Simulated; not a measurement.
# What PBE and r²SCAN cost for KNbF4

The system is a crystal of composition KNbF4. A run at the r²SCAN level (12 atoms, 6×6×4 k mesh) took 2.5 min, on 1 thread of an Intel Xeon 6975P-C (Granite Rapids). Every run below took under five minutes.

Cell: 12 atoms, space group P4/mmm, edges of 5.791, 5.791 and 7.060 Å, angles of 90°, 19.73 Å³ per atom. Single points with populations, run with an electronic-structure code. Settings: a 6×6×4 k mesh. Each one ran with 1 thread of an Intel Xeon 6975P-C (Granite Rapids).

| Method | Basis | Gap (eV) | Pressure (GPa) | Largest force (eV/Å) | Net moment (μB) | Wall time | Notes |
| --- | --- | --- | --- | --- | --- | --- | --- |
| PBE | PAW, 420 eV | 0.90 | – | – | 2.00 | 44 s | spin-polarised; started from an earlier run; also analysis of states |
| r²SCAN | PAW, 500 eV | none | −2.0 | 0.168 | – | 2.5 min | no spin polarisation; also forces, stress, bands on a path, DOS and fields on a grid |

No cost ratio is given, since the runs differ in settings.

The r²SCAN run was launched with `dft run input.yaml --threads 1 --pin off --max-ram 2560MiB --backend cpu --events-out ev --progress --plain --runs-dir out`.

Times are wall-clock times, each measured once on a host shared with other jobs, which makes it rough. The times of the program are those of a development build of December 2026. With spin, its times can include a search for a lower state. Gaps are read on the k mesh, which can miss the band edges. The results hold for the settings shown, and need not be converged.
